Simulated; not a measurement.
# The cost of calculations on Ga17P15

The system is a supercell of composition Ga17P15 with a charge of +1 per cell. A run at the HSE06 level (32 atoms, 1×1×1 shifted k mesh) needed 52 s, on one NVIDIA H100 GPU and 2 threads of an AMD EPYC 7R13 (Zen 3), building on an earlier run. Every run below took under a minute.

Cell: 32 atoms, edges of 9.442 Å, angles of 109.5°, 20.25 Å³ per atom. Single points with forces, computed with an electronic-structure code. Settings: a 1×1×1 shifted k mesh; spin-polarised; total moment held. Each one ran with one NVIDIA H100 GPU and 2 threads of an AMD EPYC 7R13 (Zen 3).

| Method | Basis | Gap (eV) | Largest force (eV/Å) | Net moment (μB) | Wall time | Notes |
| --- | --- | --- | --- | --- | --- | --- |
| LDA | PAW (an earlier set), 420 eV | 0.12 | 0.152 | 1.00 | 7.8 s |  |
| PBE | PAW (an earlier set), 550 eV | 0.22 | 0.014 | 1.00 | 9.5 s |  |
| r²SCAN | PAW (an earlier set), 500 eV | 0.49 | 0.134 | 1.00 | 6.3 s |  |
| HSE06 | PAW (an earlier set), 420 eV | – | 0.267 | – | 52 s | started from an earlier run; also populations, field gradients and analysis of states |

No ratio to PBE is drawn for r²SCAN or HSE06, since the runs differ in settings. At one k point in this cell, the results of HSE06 may be off.

Times are wall-clock times, each measured once on a host shared with other jobs, which makes it rough. Other jobs may have used the GPU too. The times of the program are those of a development build of December 2026. With spin, its times can include a search for a lower state. Gaps lie between the cell's highest filled and lowest empty level on the k mesh. The 1×1×1 mesh is coarse, and a denser one would cost more. Results belong to these settings; their convergence is not shown here.
